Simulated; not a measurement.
# What LDA and CCSD(T) cost for CdSiH3OBr

CdSiH3OBr (SMILES [SiH3][O][Cd][Br]) has 7 atoms, and is taken here as neutral and with spin multiplicity 1. A run at the CCSD(T)/def2-TZVPP level (219 basis functions) took 4.7 min, on 4 threads of an Arm Neoverse V1.

Neighbour distances: Cd–Br 2.39 Å, Cd–O 1.96 Å, Si–O 1.63 Å, Si–H 1.49 Å. Single points, computed with an electronic-structure code. Settings: core potential. Hardware for each run: 4 threads of an Arm Neoverse V1.

| Method | Basis | Energy (hartree) | Correlation energy (hartree) | HOMO–LUMO gap (eV) | Dipole (D) | Wall time | Notes |
| --- | --- | --- | --- | --- | --- | --- | --- |
| LDA | def2-TZVPP (219 functions) | −3103.01119 | – | 3.64 | – | 1.2 s |  |
| revPBE-D4 | def2-TZVPP (219 functions) | −3108.33485 | – | 3.87 | – | 2.1 s |  |
| B97M-V | def2-TZVPP (219 functions) | −3108.01840 | – | 4.32 | – | 9.0 s |  |
| r²SCAN-D4 | def2-TZVPP (219 functions) | −3108.56462 | – | 4.36 | 0.27 | 5.5 s | also forces |
| HSE06-D4 | def2-TZVPP (219 functions) | −3108.07029 | – | 5.32 | – | 3.7 s |  |
| LC-ωPBE | def2-TZVPP (219 functions) | −3108.11541 | – | 11.04 | – | 2.5 s |  |
| PBE0-D4 | def2-TZVPP (219 functions) | −3108.07717 | – | 6.09 | – | 3.3 s |  |
| B2PLYP | def2-TZVPP (219 functions) | −3107.95190 | – | – | – | 6.0 s | 15 frozen orbitals |
| MP2 | def2-QZVPP (394 functions) | −3106.82217 | −1.77306 | – | – | 19 s | 15 frozen orbitals |
| RPA@PBE | def2-TZVPP (219 functions) | −3106.85601 | −1.94554 | – | – | 5.5 s | 15 frozen orbitals |
| CCSD(T) | def2-TZVPP (219 functions) | −3106.35745 | −1.37503 | – | – | 4.7 min | 15 frozen orbitals |

At the same numerical settings on the same kind of machine, B2PLYP/def2-TZVPP took about 5.0 times as long as LDA/def2-TZVPP, RPA@PBE/def2-TZVPP about 4.6 times and CCSD(T)/def2-TZVPP about 240 times. No ratio to LDA/def2-TZVPP is drawn for r²SCAN-D4/def2-TZVPP or MP2/def2-QZVPP, since the runs differ in settings.

The CCSD(T)/def2-TZVPP run was launched with `dft run in.yaml --threads 4 --pin off --events-out ev --progress --plain --max-ram 10444MiB`.

Times are wall-clock times, each measured once on a shared host, where other jobs can slow it. The program was a development build of December 2026, and later builds may differ in speed. Unless noted, its times include a search for a lower state from other starts. Results belong to these settings; their convergence is not shown here.
